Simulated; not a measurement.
NaGeH: results and run times by method

NaGeH has 3 atoms, and is taken here as neutral and with spin multiplicity 3, which need not be its ground state. A run at the full CI/cc-pVDZ level (50 basis functions) needed 85 s, on 1 thread of an Arm Neoverse V1. Every run below took under five minutes.

Neighbour distances: Na–Ge 2.89 Å, Ge–H 1.61 Å. Single points, run with an electronic-structure code. Settings: cc-pVDZ (50 functions). Each one ran with 1 thread of an Arm Neoverse V1.

Method    Energy (hartree)  Correlation energy (hartree)  Wall time  Notes
PBE       −2239.38153       –                             3.9 s      unrestricted
r²SCAN    −2239.77420       –                             5.5 s      unrestricted
HF        −2237.74226       –                             1.0 s      unrestricted
B3LYP     −2239.87625       –                             6.5 s      unrestricted
PBE0      −2239.45093       –                             4.0 s      unrestricted
ωB97M-V   −2239.67746       –                             17 s       unrestricted
B2PLYP    −2239.27443       –                             3.7 s      19 frozen orbitals; unrestricted
MP2       −2237.83482       −0.09721                      1.5 s      10 frozen orbitals; restricted open-shell; no search from other starts; also forces
RPA@PBE   −2237.88586       −0.16412                      7.0 s      19 frozen orbitals; unrestricted
CCSD(T)   −2237.83769       −0.09544                      2.1 s      19 frozen orbitals; unrestricted
CCSDT(Q)  −2237.83844       −0.09618                      8.0 s      19 frozen orbitals; unrestricted
full CI   −2237.83823       –                             85 s       19 frozen orbitals; restricted open-shell

No ratio to PBE is drawn for the higher levels, because of different settings or searches for a lower state. CCSDT(Q) lies 0.75 millihartree below CCSD(T).

The full CI run was launched with:
    dft run in.yaml --threads 1 --pin off --events-out ev --progress --plain --max-ram 2393MiB

Times are wall-clock times, each measured once on a host shared with other jobs, which makes it rough. The times of the program are those of a development build of December 2026. Unless noted, its times include a search for a lower state from other starts. Results belong to these settings; their convergence is not shown here.
